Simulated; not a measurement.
# Timings for SnSe: PBE and r²SCAN

The system is a periodic cell of composition SnSe. A run at the r²SCAN level (8 atoms, 6×4×4 k mesh) needed 59 s, on 4 threads of an Arm Neoverse V2, building on an earlier run. Every run below took under five minutes.

Cell: 8 atoms, edges of 6.163, 7.139 and 7.154 Å, angles of 79.8°, 64.7° and 64.7°, 32.16 Å³ per atom. Single points, computed with an electronic-structure code. Settings: no spin polarisation. Each run used 4 threads of an Arm Neoverse V2.

| Method | Basis | k mesh | Gap (eV) | Pressure (GPa) | Largest force (eV/Å) | Wall time | Notes |
| --- | --- | --- | --- | --- | --- | --- | --- |
| PBE | PAW, 420 eV | 4×4×4 | 1.06 | 0.0 | 0.015 | 14 s | also forces and stress |
| r²SCAN | PAW, 500 eV | 6×4×4 | 1.22 | – | – | 59 s | started from an earlier run; also analysis of states |

No ratio is drawn from the two times, since the runs differ in settings.

The r²SCAN run was launched with `dft run input.yaml --threads 4 --pin off --max-ram 8192MiB --backend cpu --events-out ev --progress --plain --runs-dir out`.

Times are wall-clock times, each measured once on a host shared with other jobs, which makes it rough. The times of the program are those of a development build of December 2026. Gaps are read on the k mesh, which can miss the band edges. The results hold for the settings shown, and need not be converged.
